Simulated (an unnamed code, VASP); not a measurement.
# How long does B3LYP take for RuAl?

The system is a crystal of composition RuAl. A relaxation of cell and atoms at the B3LYP level (2 atoms, 5×5×5 k mesh) needed 6.0 min in VASP, with 1 MPI rank on an Intel Xeon 6975P-C (Granite Rapids).

Starting cell: 2 atoms, space group Pm-3m, edges of 2.992 Å, angles of 90°, 13.39 Å³ per atom. Relaxations of cell and atoms, computed with VASP 6.6.1. Settings: plane waves to 600 eV with PAW (Al, Ru_pv); no spin polarisation.

| Method | k mesh | Relaxed volume (Å³/atom) | Gap (eV) | Wall time | Hardware | Notes |
| --- | --- | --- | --- | --- | --- | --- |
| LDA | 9×9×9 | 12.91 | none | 9.6 s | 1 MPI rank, Intel Xeon 6975P-C (Granite Rapids) |  |
| PBEsol-D4 | 9×9×9 | 13.00 | none | 9.4 s | 1 MPI rank, Intel Xeon 6975P-C (Granite Rapids) |  |
| r²SCAN | 9×9×9 | 13.27 | none | 38 s | 1 MPI rank, Intel Xeon 6975P-C (Granite Rapids) |  |
| HF | 5×5×5 | 13.42 | none | 23 min | 1 MPI rank, Intel Xeon 6975P-C (Granite Rapids) |  |
| B3LYP | 5×5×5 | 13.64 | none | 6.0 min | 1 MPI rank, Intel Xeon 6975P-C (Granite Rapids) | PRECFOCK = Fast |
| HSE06 | 5×5×5 | 13.22 | none | 5.1 min | 1 MPI rank, Intel Xeon 6975P-C (Granite Rapids) | PRECFOCK = Fast |
| PBE0 | 5×5×5 | 13.18 | none | 17 min | 1 MPI rank, AMD EPYC 7R43 (Zen 3) | PRECFOCK = Fast |

No ratio to LDA is drawn for the higher levels, because of different hardware or settings or possibly different numbers of steps. The cell relaxes to 13.27 Å³ per atom with r²SCAN, against 12.91 with LDA. The times of r²SCAN, HF, B3LYP, HSE06 and PBE0 include a first step with PBE, which took 3.6 s, 2.2 s, 1.7 s, 2.3 s and 3.5 s.

The cell is the same as at the start above. Single points with forces and stress, computed with the unnamed code. Settings: no spin polarisation.

| Method | Basis | k mesh | Gap (eV) | Pressure (GPa) |
| --- | --- | --- | --- | --- |
| PBE | PAW, 420 eV | 6×6×6 | none | 2.5 |
| r²SCAN | PAW, 500 eV | 6×6×6 | none | −2.1 |
| HF | PAW, 420 eV | 5×5×5 | none | 0.0 |
| PBE0 | PAW, 420 eV | 5×5×5 | none | −3.0 |
| PBE0 | PAW, 420 eV | 6×6×6 | none | −4.5 |

Each step of the B3LYP run was launched with `mpirun -np 1 vasp_std > vasp.out`.

Times are wall-clock times, each measured once on a shared host, where other jobs can slow it. The unnamed code was a development build of December 2026. The results hold for the settings shown, and need not be converged.
